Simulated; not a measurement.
# Timings for CH6AsBO: HF, CCSD(T) and more

CH6AsBO (SMILES B[AsH]CO) has 10 atoms, and is taken here as neutral and with spin multiplicity 1. A run at the CCSD(T)/cc-pVDZ level (99 basis functions) took 30 s, on 1 thread of an Arm Neoverse N1.

Neighbour distances include: C–As 1.96 Å, B–As 1.98 Å, C–O 1.41 Å, As–H 1.51 Å. Single points, run with an electronic-structure code.
- HF (cc-pVDZ, 99 functions): 3.3 s on 1 thread of an Arm Neoverse N1; energy −2375.03847 hartree, HOMO–LUMO gap 11.19 eV
- B3LYP (6-31G*, 92 functions): 9.9 s on 1 thread of an Arm Neoverse V2; energy −2377.36986 hartree, HOMO–LUMO gap 5.08 eV
- CCSD(T) (cc-pVDZ, 99 functions; 12 frozen orbitals): 30 s on 1 thread of an Arm Neoverse N1; energy −2375.65026 hartree, correlation energy −0.61179 hartree

With matching settings and hardware, CCSD(T)/cc-pVDZ took about 9.2 times as long as HF/cc-pVDZ. No ratio to HF/cc-pVDZ is drawn for B3LYP/6-31G*, since the runs differ in hardware and settings.

The CCSD(T)/cc-pVDZ run was launched with `dft run run.yaml --threads 1 --pin off --max-ram 2610MiB --events-out events.jsonl --progress --plain --runs-dir runs`.

Times are wall-clock times, each measured once on a shared host, where other jobs can slow it. The program was a development build of December 2026, and later builds may differ in speed. Unless noted, its times include a search for a lower state from other starts. The results hold for the settings shown, and need not be converged.
